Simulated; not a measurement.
# RhS2: results and run times by method

The system is a crystal of composition RhS2. A relaxation of cell and atoms at the r²SCAN level (12 atoms, 4×4×4 k mesh) took 68 s, on 1 thread of a virtual AMD Turin (Zen 5).

Starting cell: 12 atoms, space group Pa-3, edges of 5.570 Å, angles of 90°, 14.40 Å³ per atom. Relaxations of cell and atoms, run with an electronic-structure code. Settings: a 4×4×4 k mesh; no spin polarisation.

| Method | Basis | Relaxed volume (Å³/atom) | Gap (eV) | Wall time | Hardware |
| --- | --- | --- | --- | --- | --- |
| PBE | PAW, 420 eV | 15.84 | none | 86 s | 1 thread, Intel Xeon at 2.5 GHz (Skylake/Cascade Lake) |
| r²SCAN | PAW, 500 eV | 15.70 | none | 68 s | 1 thread, virtual AMD Turin (Zen 5) |

No ratio is drawn from the two times, since the runs differ in hardware and settings.

The r²SCAN run was launched with `dft run input.yaml --threads 1 --pin off --max-ram 3072MiB --backend cpu --events-out ev --progress --plain --runs-dir out`.

Each time is the wall time of a single run on a shared host, where other jobs can slow it. The times of the program are those of a development build of December 2026. The results hold for the settings shown, and need not be converged.
